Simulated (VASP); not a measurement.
# NbIn2Se3: results and run times by method

The system is a crystal of composition NbIn2Se3. A run at the r²SCAN level (6 atoms, 12×12×4 k mesh) needed 38 min in VASP, with 1 MPI rank on an Intel Xeon Platinum 8259CL (Cascade Lake).

Cell: 6 atoms, space group P-6m2, edges of 3.671, 3.671 and 12.620 Å, angles of 90°, 90° and 120°, 24.54 Å³ per atom. Single points with forces and stress, run with VASP 6.6.1. Settings: plane waves to 520 eV with PAW (In_d, Nb_sv, Se); a 12×12×4 k mesh; no spin polarisation. Each one ran with 1 MPI rank on an Intel Xeon Platinum 8259CL (Cascade Lake).
- PBE: 5.3 min; no gap, pressure 0.0 GPa, largest force 0.006 eV/Å
- r²SCAN (also fields on a grid): 38 min; no gap, pressure −1.0 GPa, largest force 0.166 eV/Å

No cost ratio is given, since the runs differ in settings. The time of r²SCAN includes a first step with PBE, which took 8.0 min.

Each step of the r²SCAN run was launched with `mpirun -np 1 vasp_std > vasp.out`.

Each time is the wall time of a single run on a host shared with other jobs, which makes it rough. Results belong to these settings; their convergence is not shown here.
